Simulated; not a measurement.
# What HF and r²SCAN cost for BSiH2F3

BSiH2F3 (SMILES F[BH2-][Si+](F)F) has 7 atoms, and is taken here as neutral and with spin multiplicity 1. A run at the r²SCAN-D4/def2-SVP level (84 basis functions) needed 1.1 s, on 1 thread of an Intel Xeon 6975P-C (Granite Rapids).

Neighbour distances: Si–F 1.60 Å, B–Si 1.97 Å, B–F 1.41 Å, B–H 1.20 Å. Single points, computed with an electronic-structure code. Each run used 1 thread of an Intel Xeon 6975P-C (Granite Rapids).

| Method | Basis | Energy (hartree) | HOMO–LUMO gap (eV) | Wall time | Notes |
| --- | --- | --- | --- | --- | --- |
| r²SCAN-D4 | def2-SVP (84 functions) | −614.65338 | 3.95 | 1.1 s | no search from other starts |
| HF | STO-3G (31 functions) | −605.27661 | – | 0.14 s |  |

No cost ratio is given, since the runs differ in settings.

The r²SCAN-D4/def2-SVP run was launched with `dft run input.yaml --threads 1 --pin off --max-ram 2610MiB --events-out events.jsonl --progress --plain --runs-dir runs`.

Times are wall-clock times, each measured once on a host shared with other jobs, which makes it rough. The times of the program are those of a development build of December 2026. Unless noted, its times include a search for a lower state from other starts. Results belong to these settings; their convergence is not shown here.
